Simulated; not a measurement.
# How long does r²SCAN take for C2H4ClKSi?

C2H4ClKSi has 9 atoms, and is taken here as neutral and with spin multiplicity 1. A run at the r²SCAN-D4/def2-SVP level (108 basis functions) finished in 5.1 s, on 2 threads of an Intel Xeon at 2.5 GHz (Skylake/Cascade Lake). Every run below took under ten seconds.

Neighbour distances include: K–Cl 2.89 Å, Si–Cl 2.06 Å, K–C 2.67 Å, Si–C 1.86 Å. Single points, computed with an electronic-structure code. Hardware for each run: 2 threads of an Intel Xeon at 2.5 GHz (Skylake/Cascade Lake).

| Method | Basis | Energy (hartree) | Wall time | Notes |
| --- | --- | --- | --- | --- |
| r²SCAN-D4 | def2-SVP (108 functions) | −1427.72567 | 5.1 s | no search from other starts |
| HF | STO-3G (45 functions) | −1410.40569 | 1.0 s |  |

No ratio is drawn from the two times, since the runs differ in settings.

The r²SCAN-D4/def2-SVP run was launched with `dft run input.yaml --threads 2 --pin off --max-ram 4350MiB --events-out events.jsonl --progress --plain --runs-dir runs`.

Times are wall-clock times, each measured once on a host shared with other jobs, which makes it rough. The program was a development build of December 2026, and later builds may differ in speed. Unless noted, its times include a search for a lower state from other starts. Results belong to these settings; their convergence is not shown here.
